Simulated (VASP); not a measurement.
# How long does r²SCAN take for AcBr2?

The system is a crystal of composition AcBr2. A run at the r²SCAN level (3 atoms, 10×10×4 k mesh) took 21 min in VASP, with 1 MPI rank on an AMD EPYC (Zen 5).

Cell: 3 atoms, space group P-3m1, edges of 4.176, 4.176 and 8.887 Å, angles of 90°, 90° and 120°, 44.75 Å³ per atom. Single points with forces and stress, computed with VASP 6.6.1. Settings: a 10×10×4 k mesh; no spin polarisation.

| Method | Basis | Gap (eV) | Pressure (GPa) | Largest force (eV/Å) | Wall time | Hardware |
| --- | --- | --- | --- | --- | --- | --- |
| LDA | PAW (Ac, Br), 500 eV | none | −2.3 | 0.424 | 80 s | 1 MPI rank, Intel Xeon (Emerald Rapids) |
| PBE | PAW (Ac, Br), 500 eV | none | 0.0 | 0.004 | 97 s | 1 MPI rank, Intel Xeon (Emerald Rapids) |
| r²SCAN | PAW (Ac, Br), 800 eV | none | −0.2 | 0.053 | 21 min | 1 MPI rank, AMD EPYC (Zen 5) |

No ratio to PBE is drawn for r²SCAN, since the runs differ in hardware and settings. The time of r²SCAN includes a first step with PBE, which took 4.3 min.

Each step of the r²SCAN run was launched with `mpirun -np 1 vasp_std > vasp.out`.

Times are wall-clock times, each measured once on a host shared with other jobs, which makes it rough. The results hold for the settings shown, and need not be converged.
